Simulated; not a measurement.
# What HF and r²SCAN cost for CH3F2GeK

CH3F2GeK has 8 atoms, and is taken here as neutral and with spin multiplicity 1. A run at the r²SCAN-D4/def2-SVP level (113 basis functions) took 2.7 s, on 2 threads of an Arm Neoverse V2. Every run below took under ten seconds.

Neighbour distances include: K–Ge 3.14 Å, Ge–F 2.02 Å, Ge–C 1.87 Å, K–F 2.15 to 2.26 Å. No bond of normal length joins CHF2GeK, H and H, which come within 0.79 Å. Single points, computed with an electronic-structure code. Hardware for each run: 2 threads of an Arm Neoverse V2.

| Method | Basis | Energy (hartree) | Wall time | Notes |
| --- | --- | --- | --- | --- |
| r²SCAN-D4 | def2-SVP (113 functions) | −2915.83618 | 2.7 s | no search from other starts |
| HF | STO-3G (49 functions) | −2879.95153 | 0.28 s |  |

No cost ratio is given, since the runs differ in settings.

The r²SCAN-D4/def2-SVP run was launched with `dft run input.yaml --threads 2 --pin off --max-ram 4350MiB --events-out events.jsonl --progress --plain --runs-dir runs`.

Times are wall-clock times, each measured once on a shared host, where other jobs can slow it. The times of the program are those of a development build of December 2026. Unless noted, its times include a search for a lower state from other starts. Results belong to these settings; their convergence is not shown here.
